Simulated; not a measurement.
The cost of calculations on TlInO2

The system is a crystal of composition TlInO2. A run at the HSE06 level (4 atoms, 4×4×2 k mesh) needed 12 s, on 4 threads of an Intel Xeon Platinum 8488C (Sapphire Rapids). Every run below took under a minute.

Cell: 4 atoms, space group P4/mmm, edges of 3.513, 3.513 and 5.022 Å, angles of 90°, 15.50 Å³ per atom. Single points, computed with an electronic-structure code. Settings: no spin polarisation.

Method  Basis        k mesh  Gap (eV)  Pressure (GPa)  Wall time  Hardware                                                Notes
PBE     PAW, 420 eV  6×6×4   none      3.8             0.94 s     4 threads, Intel Xeon Platinum 8488C (Sapphire Rapids)  also forces and stress
r²SCAN  PAW, 500 eV  6×6×4   none      –               36 s       4 threads, Arm Neoverse V2                              also optical spectra
HSE06   PAW, 420 eV  4×4×2   none      −0.1            12 s       4 threads, Intel Xeon Platinum 8488C (Sapphire Rapids)  also forces and stress

No ratio to PBE is drawn for r²SCAN or HSE06, since the runs differ in hardware or settings.

The HSE06 run was launched with:
    dft run input.yaml --threads 4 --pin off --max-ram 3686MiB --backend cpu --events-out ev --progress --plain --runs-dir out

Times are wall-clock times, each measured once on a shared host, where other jobs can slow it. The program was a development build of December 2026, and later builds may differ in speed. The 4×4×2 mesh is coarse, and a denser one would cost more. The results hold for the settings shown, and need not be converged.
